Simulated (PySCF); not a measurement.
# TlSF: results and run times by method

TlSF has 3 atoms, and is taken here as neutral and with spin multiplicity 1. A run at the ωB97X level (58 basis functions) took 1.6 s in PySCF, on 2 threads of an Intel Xeon 6975P-C (Granite Rapids), building on an earlier run.

Neighbour distances: Tl–S 2.25 Å, Tl–F 2.00 Å. Single points with forces, run with PySCF 2.14.0. Settings: Tl def2-SVP with ECP60, S def2-SVP, F def2-SVP (58 functions); density fitting; started from an earlier run. Each one ran with 2 threads of an Intel Xeon 6975P-C (Granite Rapids).
- BP86: 1.2 s; energy −670.53488 hartree, HOMO–LUMO gap 2.10 eV, dipole 0.74 D
- ωB97X: 1.6 s; energy −670.34399 hartree, HOMO–LUMO gap 8.40 eV, dipole 1.10 D

No ratio is drawn from the two times, because of a start from an earlier run.

The ωB97X run was launched with `OMP_NUM_THREADS=2 python run.py`.

Times are wall-clock times, each measured once on a shared host, where other jobs can slow it. Results belong to these settings; their convergence is not shown here.
